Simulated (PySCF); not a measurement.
# The cost of calculations on C12H16ClNO2

C12H16ClNO2 (SMILES CC(C)CCNC(=O)c1cc(Cl)ccc1O) has 32 atoms, and is taken here as neutral and with spin multiplicity 1. An NMR calculation at the B3LYP/pcSseg-1 level (359 basis functions) finished in 4.7 min in PySCF, on 1 thread of an Intel Xeon Platinum 8259CL (Cascade Lake). Every run below took under ten minutes.

Neighbour distances include: C–Cl 1.73 Å, C–O 1.23 to 1.33 Å, C–N 1.34 to 1.44 Å, C–C 1.37 to 1.53 Å. NMR calculations, computed with PySCF 2.14.0 (with in-house routines). Settings: pcSseg-1 (359 functions); density fitting. Each one ran with 1 thread of an Intel Xeon Platinum 8259CL (Cascade Lake).

| Method | Mean C shielding (ppm) | Mean H shielding (ppm) | HOMO–LUMO gap (eV) | Wall time |
| --- | --- | --- | --- | --- |
| PBE | 88.2 | 27.93 | 3.20 | 8.3 min |
| B3LYP | 85.3 | 28.13 | 4.67 | 4.7 min |
| PBE0 | 91.5 | 28.00 | 5.05 | 6.6 min |

No ratio to PBE is drawn for B3LYP or PBE0, because of possibly different loads on the hosts. A busy host probably lengthened the runs of PBE and PBE0.

Each time is the wall time of a single run on a host shared with other jobs, which makes it rough. Results belong to these settings; their convergence is not shown here.
